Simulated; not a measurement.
# C7H3BeF5: results and run times by method

C7H3BeF5 has 16 atoms, and is taken here as neutral and with spin multiplicity 1. A run at the RPA@PBE/def2-SVP level (192 basis functions) finished in 15 s, on 6 threads of an AMD EPYC, building on an earlier run.

Neighbour distances: C–F 1.32 to 1.34 Å, C–C 1.40 Å, Be–C 1.67 to 1.69 Å, C–H 1.11 Å. Single points, run with an electronic-structure code. Settings: no search from other starts. Each one ran with 6 threads of an AMD EPYC.

| Method | Basis | Energy (hartree) | Correlation energy (hartree) | HOMO–LUMO gap (eV) | Wall time | Notes |
| --- | --- | --- | --- | --- | --- | --- |
| PBE-D4 | def2-SVP (192 functions) | −781.08102 | – | 3.89 | 5.5 s | started from an earlier run |
| r²SCAN-D4 | def2-TZVP (409 functions) | −782.44925 | – | 4.31 | 21 s | started from an earlier run |
| HF | 6-31G (123 functions) | −778.36672 | – | 11.90 | 3.6 s |  |
| B3LYP-D4 | 6-31G (123 functions) | −782.31786 | – | 5.61 | 6.0 s |  |
| PBE0-D4 | def2-SVP (192 functions) | −781.09215 | – | 5.88 | 10 s | started from an earlier run |
| MP2 | def2-SVP (192 functions) | −779.82316 | −1.83330 | – | 11 s | 12 frozen orbitals; started from an earlier run |
| RPA@PBE | def2-SVP (192 functions) | −780.61714 | −2.73379 | – | 15 s | 12 frozen orbitals; started from an earlier run |

At the same numerical settings on the same kind of machine, B3LYP-D4/6-31G took about 1.7 times as long as HF/6-31G. No ratio to HF/6-31G is drawn for PBE0-D4/def2-SVP, MP2/def2-SVP or RPA@PBE/def2-SVP, since the runs differ in settings.

The RPA@PBE/def2-SVP run was launched with `dft run in.yaml --threads 6 --pin off --events-out ev --progress --plain --max-ram 7833MiB`.

Times are wall-clock times, each measured once on a host shared with other jobs, which makes it rough. The times of the program are those of a development build of December 2026. The results hold for the settings shown, and need not be converged.
